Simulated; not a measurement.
CH3FS2W: results and run times by method

CH3FS2W (SMILES [CH3][W]([F])(=[S])=[S]) has 8 atoms, and is taken here as neutral and with spin multiplicity 3, which need not be its ground state. A run at the CCSD(T)/def2-SVP level (111 basis functions) finished in 1.7 min, on 2 threads of an Intel Xeon Platinum 8488C (Sapphire Rapids).

Neighbour distances: W–S 2.19 Å, W–F 1.87 Å, W–C 2.08 Å, C–H 1.10 to 1.11 Å. Single points, run with an electronic-structure code. Settings: unrestricted; core potential. Each run used 2 threads of an Intel Xeon Platinum 8488C (Sapphire Rapids).

Method   Basis                       Energy (hartree)  Correlation energy (hartree)  Wall time  Notes
MP2      def2-TZVPP (244 functions)  −1001.89045       −1.22435                      1.8 min    12 frozen orbitals
CCSD(T)  def2-SVP (111 functions)    −1001.15679       −0.96504                      1.7 min    12 frozen orbitals

No cost ratio is given, since the runs differ in settings. The T1 diagnostic reaches 0.053, so coupled cluster is less dependable here than usual.

Another geometry was used too. Neighbour distances: W–S 2.12 Å, W–F 1.86 Å, W–C 2.09 Å, C–H 1.10 Å. Single point, computed with an electronic-structure code. Settings: def2-TZVPD (239 functions); unrestricted; core potential. PBE0 took 50 s on 2 threads of an Intel Xeon Platinum 8488C (Sapphire Rapids). Result: energy −1002.96535 hartree.

The CCSD(T)/def2-SVP run was launched with:
    dft run input.yaml --threads 2 --pin off --max-ram 5220MiB --events-out events.jsonl --progress --plain --runs-dir runs

Each time is the wall time of a single run on a host shared with other jobs, which makes it rough. The times of the program are those of a development build of December 2026. Unless noted, its times include a search for a lower state from other starts. The results hold for the settings shown, and need not be converged.
